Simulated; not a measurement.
# The cost of calculations on C5H14N2

C5H14N2 has 21 atoms, and is taken here with a charge of +1 and with spin multiplicity 2. A run at the MP2/def2-QZVPP level (819 basis functions) needed 25 s, on one NVIDIA H100 GPU and 2 threads of an AMD EPYC 7R13 (Zen 3).

Neighbour distances: C–N 1.44 Å, C–H 1.09 to 1.11 Å. Single points, run with an electronic-structure code. Settings: unrestricted. Each one ran with one NVIDIA H100 GPU and 2 threads of an AMD EPYC 7R13 (Zen 3).

| Method | Basis | Energy (hartree) | Correlation energy (hartree) | Wall time | Notes |
| --- | --- | --- | --- | --- | --- |
| PBE-D4 | def2-TZVPP (413 functions) | −307.86947 | – | 8.5 s |  |
| r²SCAN-D4 | def2-TZVPP (413 functions) | −308.08372 | – | 9.5 s |  |
| B3LYP-D4 | def2-TZVPP (413 functions) | −308.29629 | – | 5.5 s |  |
| PBE0-D4 | def2-TZVPP (413 functions) | −307.89960 | – | 3.6 s |  |
| ωB97M-V | def2-TZVPP (413 functions) | −308.08619 | – | 25 s |  |
| B2PLYP | def2-TZVPP (413 functions) | −307.96600 | – | 20 s | 7 frozen orbitals |
| MP2 | def2-TZVPP (413 functions) | −307.46596 | −1.25560 | 8.0 s | 7 frozen orbitals |
| MP2 | def2-QZVPP (819 functions) | −307.56183 | −1.33682 | 25 s | 7 frozen orbitals |

No ratio to PBE-D4/def2-TZVPP is drawn for the higher levels, because of different settings or searches for a lower state.

The MP2/def2-QZVPP run was launched with `dft run in.yaml --threads 2 --pin off --events-out ev --progress --plain --max-ram 22528MiB --backend cuda --devices 0, --max-vram 18GiB`.

Times are wall-clock times, each measured once on a host shared with other jobs, which makes it rough. Other jobs may have used the GPU too. The program was a development build of December 2026, and later builds may differ in speed. Unless noted, its times include a search for a lower state from other starts. Results belong to these settings; their convergence is not shown here.
